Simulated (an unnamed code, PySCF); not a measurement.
# C5H8F: results and run times by method

C5H8F (SMILES C=C(F)[C+](C)C) has 14 atoms, and is taken here with a charge of +1 and with spin multiplicity 1. A run at the CCSD(T)/def2-SVP level (124 basis functions) took 8.4 s in the unnamed code, on 2 threads of an Intel Xeon 6975P-C (Granite Rapids).

Neighbour distances: C–F 1.33 Å, C–C 1.36 to 1.47 Å, C–H 1.09 to 1.11 Å. Single points, run with the unnamed code. Each run used 2 threads of an Intel Xeon 6975P-C (Granite Rapids).
- MP2 (def2-TZVPP, 298 functions; 6 frozen orbitals): 6.3 s; energy −294.29944 hartree, correlation energy −1.04451 hartree
- CCSD(T) (def2-SVP, 124 functions; 6 frozen orbitals): 8.4 s; energy −293.84505 hartree, correlation energy −0.93077 hartree

No cost ratio is given, since the runs differ in settings.

Another geometry was used too. Neighbour distances: C–F 1.32 Å, C–C 1.36 to 1.46 Å, C–H 1.09 to 1.11 Å. NMR calculation, computed with PySCF 2.14.0 (with in-house routines). Settings: pcSseg-1 (142 functions); density fitting; PBE0. Result: mean C shielding 46.9 ppm, mean H shielding 26.42 ppm, HOMO–LUMO gap 4.73 eV.

Another geometry was used too. Neighbour distances: C–F 1.34 Å, C–C 1.35 to 1.45 Å, C–H 1.07 to 1.10 Å. Single point, run with the unnamed code. Settings: def2-SVP (124 functions); no search from other starts. r²SCAN-D4 took 1.2 s on 2 threads of an Intel Xeon 6975P-C (Granite Rapids). Result: energy −294.48350 hartree.

The CCSD(T)/def2-SVP run was launched with `dft run input.yaml --threads 2 --pin off --max-ram 4350MiB --events-out events.jsonl --progress --plain --runs-dir runs`.

Each time is the wall time of a single run on a shared host, where other jobs can slow it. The times of the unnamed code are those of a development build of December 2026. Unless noted, its times include a search for a lower state from other starts. Results belong to these settings; their convergence is not shown here.
